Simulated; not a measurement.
# The cost of calculations on GeNHOBr

GeNHOBr (SMILES O[N]=[Ge-][Br]) has 5 atoms, and is taken here with a charge of −1 and with spin multiplicity 1. A run at the r²SCAN-D4/def2-SVPD level (130 basis functions) finished in 2.0 s, on 2 threads of an Arm Neoverse V2. Every run below took under ten seconds.

Neighbour distances: Ge–Br 2.76 Å, Ge–N 1.66 Å, N–O 1.44 Å, O–H 0.96 Å. Single points, run with an electronic-structure code. Each one ran with 2 threads of an Arm Neoverse V2.
- r²SCAN-D4 (def2-SVPD, 130 functions; no search from other starts): 2.0 s; energy −4781.02782 hartree
- HF (STO-3G, 47 functions): 0.18 s; energy −4724.42357 hartree

No cost ratio is given, since the runs differ in settings.

The r²SCAN-D4/def2-SVPD run was launched with `dft run input.yaml --threads 2 --pin off --max-ram 4350MiB --events-out events.jsonl --progress --plain --runs-dir runs`.

Times are wall-clock times, each measured once on a host shared with other jobs, which makes it rough. The program was a development build of December 2026, and later builds may differ in speed. Unless noted, its times include a search for a lower state from other starts. Results belong to these settings; their convergence is not shown here.
